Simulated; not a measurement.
# Timings for Si31Te: PBE, HSE06 and more

The system is a supercell of composition Si31Te with a charge of +1 per cell. A run at the HSE06 level (32 atoms, 1×1×1 shifted k mesh) finished in 21 s, on one NVIDIA H100 GPU and 2 threads of an AMD EPYC 7R13 (Zen 3), building on an earlier run. Every run below took under ten minutes.

Cell: 32 atoms, edges of 9.474 Å, angles of 109.5°, 20.46 Å³ per atom. Single points with forces, run with an electronic-structure code. Settings: a 1×1×1 shifted k mesh; spin-polarised; total moment held. Each run used one NVIDIA H100 GPU and 2 threads of an AMD EPYC 7R13 (Zen 3).
- PBE (plane waves to 550 eV with PAW (an earlier set)): 3.2 s; gap 0.18 eV, largest force 0.009 eV/Å, net moment 1.00 μB
- r²SCAN (plane waves to 500 eV with PAW (an earlier set)): 2.7 s; gap 0.31 eV, largest force 0.030 eV/Å, net moment 1.00 μB
- HSE06 (plane waves to 420 eV with PAW (an earlier set); started from an earlier run; also populations, field gradients and analysis of states): 21 s; largest force 0.073 eV/Å

No ratio to PBE is drawn for r²SCAN or HSE06, since the runs differ in settings. At one k point in this cell, the results of HSE06 may be off.

Another structure of this composition, at the start: 32 atoms, edges of 9.429 Å, angles of 109.5°, 20.16 Å³ per atom. Relaxation of the atoms, computed with an electronic-structure code. Further output: populations. Settings: plane waves to 500 eV with PAW; a 2×2×2 shifted k mesh; spin-polarised. r²SCAN took 7.2 min on 8 threads of an AMD EPYC (Zen 3). Result: no gap, net moment 0.50 μB.

The r²SCAN (relaxation) run was launched with `dft run input.yaml --threads 8 --pin off --max-ram 20480MiB --backend cpu --events-out ev --progress --plain --runs-dir out`.

Times are wall-clock times, each measured once on a shared host, where other jobs can slow it. Other jobs may have used the GPU too. The program was a development build of December 2026, and later builds may differ in speed. With spin, its times can include a search for a lower state. Gaps lie between the cell's highest filled and lowest empty level on the k mesh. The 1×1×1 mesh is coarse, and a denser one would cost more. Some runs may not have reached the lowest state. Results belong to these settings; their convergence is not shown here.
